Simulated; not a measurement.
# How long does CCSD(T) take for CH7AlBNO?

CH7AlBNO has 12 atoms, and is taken here as neutral and with spin multiplicity 1. A run at the CCSD(T)/def2-TZVPP level (264 basis functions) finished in 2.4 min, on 4 threads of an Arm Neoverse V2. Every run below took under five minutes.

Neighbour distances include: Al–O 1.95 Å, Al–C 2.15 Å, Al–B 2.34 Å, C–O 1.46 Å. Single points, computed with an electronic-structure code. Each run used 4 threads of an Arm Neoverse V2.

| Method | Basis | Energy (hartree) | Correlation energy (hartree) | HOMO–LUMO gap (eV) | Dipole (D) | Wall time | Notes |
| --- | --- | --- | --- | --- | --- | --- | --- |
| PBE-D4 | def2-TZVPP (264 functions) | −439.26654 | – | 3.93 | 3.39 | 2.5 s | also forces |
| r²SCAN-D4 | def2-TZVPP (264 functions) | −439.50705 | – | 4.35 | 3.40 | 5.5 s | also forces |
| B3LYP-D4 | def2-TZVPP (264 functions) | −439.68708 | – | 5.35 | 3.23 | 4.2 s | also forces |
| PBE0-D4 | def2-TZVPP (264 functions) | −439.30235 | – | 5.76 | – | 2.6 s |  |
| ωB97X-V | def2-TZVPP (264 functions) | −439.53841 | – | 9.89 | – | 7.5 s |  |
| B2PLYP | def2-TZVPP (264 functions) | −439.36202 | – | – | – | 5.5 s | 9 frozen orbitals |
| MP2 | def2-QZVPP (508 functions) | −438.80961 | −0.88546 | – | – | 23 s | 9 frozen orbitals |
| CCSD(T) | def2-TZVPP (264 functions) | −438.80912 | −0.90162 | – | – | 2.4 min | 9 frozen orbitals |

With matching settings and hardware, r²SCAN-D4/def2-TZVPP took about 2.2 times as long as PBE-D4/def2-TZVPP, and B3LYP-D4/def2-TZVPP about 1.7 times. No ratio to PBE-D4/def2-TZVPP is drawn for the other higher levels, since the runs differ in settings.

The CCSD(T)/def2-TZVPP run was launched with `dft run in.yaml --threads 4 --pin off --events-out ev --progress --plain --max-ram 10444MiB`.

Times are wall-clock times, each measured once on a shared host, where other jobs can slow it. The program was a development build of December 2026, and later builds may differ in speed. Unless noted, its times include a search for a lower state from other starts. Results belong to these settings; their convergence is not shown here.
